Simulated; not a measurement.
# Timings for C2H5FGaN: PBE, CCSD(T) and more

C2H5FGaN has 10 atoms, and is taken here with a charge of +1 and with spin multiplicity 2. A run at the CCSD(T)/def2-TZVPP level (242 basis functions) finished in 16 s, on one NVIDIA H100 GPU and 2 threads of an AMD EPYC 7R13 (Zen 3). Every run below took under five minutes.

Neighbour distances include: Ga–C 1.95 to 2.00 Å, C–F 1.37 Å, C–N 1.25 Å, Ga–H 1.57 Å. Single points, computed with an electronic-structure code. Settings: unrestricted.

| Method | Basis | Energy (hartree) | Correlation energy (hartree) | Wall time | Hardware | Notes |
| --- | --- | --- | --- | --- | --- | --- |
| PBE-D4 | def2-TZVPP (242 functions) | −2157.83807 | – | 19 s | 2 threads, AMD EPYC 7R13 (Zen 3) |  |
| r²SCAN-D4 | def2-TZVPP (242 functions) | −2158.25298 | – | 38 s | 2 threads, AMD EPYC 7R13 (Zen 3) |  |
| B3LYP-D4 | def2-TZVPP (242 functions) | −2158.44029 | – | 47 s | 2 threads, AMD EPYC 7R13 (Zen 3) |  |
| PBE0-D4 | def2-TZVPP (242 functions) | −2157.86878 | – | 58 s | 2 threads, AMD EPYC 7R13 (Zen 3) |  |
| ωB97M-V | def2-TZVPP (242 functions) | −2158.17648 | – | 82 s | 2 threads, AMD EPYC 7R13 (Zen 3) |  |
| B2PLYP | def2-TZVPP (242 functions) | −2157.83724 | – | 97 s | 2 threads, AMD EPYC 7R13 (Zen 3) | 13 frozen orbitals |
| MP2 | def2-QZVPP (467 functions) | −2156.81516 | −1.25806 | 16 s | 1 × NVIDIA H100 + 2 threads, AMD EPYC 7R13 (Zen 3) | 13 frozen orbitals |
| CCSD(T) | def2-TZVPP (242 functions) | −2156.54438 | −1.03802 | 16 s | 1 × NVIDIA H100 + 2 threads, AMD EPYC 7R13 (Zen 3) | 13 frozen orbitals |

No ratio to PBE-D4/def2-TZVPP is drawn for the higher levels, because of different hardware or settings or searches for a lower state. The T1 diagnostic reaches 0.055, so coupled cluster is less dependable here than usual.

The CCSD(T)/def2-TZVPP run was launched with `dft run in.yaml --threads 2 --pin off --events-out ev --progress --plain --max-ram 22528MiB --backend cuda --devices 0, --max-vram 18GiB`.

Each time is the wall time of a single run on a host shared with other jobs, which makes it rough. Other jobs may have used the GPU too. The times of the program are those of a development build of December 2026. Unless noted, its times include a search for a lower state from other starts. Results belong to these settings; their convergence is not shown here.
